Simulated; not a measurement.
# What HF and r²SCAN cost for C2H2AlFMg

C2H2AlFMg (SMILES C#[C][AlH][Mg][F]) has 7 atoms, and is taken here as neutral and with spin multiplicity 1. A run at the r²SCAN-D4/def2-SVP level (88 basis functions) finished in 5.1 s, on 1 thread of an AMD EPYC (Zen 3). Every run below took under ten seconds.

Neighbour distances include: Mg–Al 2.54 Å, Mg–F 1.70 Å, Al–C 1.95 Å, C–C 1.22 Å. Single points, computed with an electronic-structure code. Hardware for each run: 1 thread of an AMD EPYC (Zen 3).

| Method | Basis | Energy (hartree) | Wall time | Notes |
| --- | --- | --- | --- | --- |
| r²SCAN-D4 | def2-SVP (88 functions) | −619.32810 | 5.1 s | no search from other starts |
| HF | STO-3G (35 functions) | −610.07655 | 0.82 s |  |

No ratio is drawn from the two times, since the runs differ in settings.

The r²SCAN-D4/def2-SVP run was launched with `dft run input.yaml --threads 1 --pin off --max-ram 2610MiB --events-out events.jsonl --progress --plain --runs-dir runs`.

Each time is the wall time of a single run on a host shared with other jobs, which makes it rough. The program was a development build of December 2026, and later builds may differ in speed. Unless noted, its times include a search for a lower state from other starts. The results hold for the settings shown, and need not be converged.
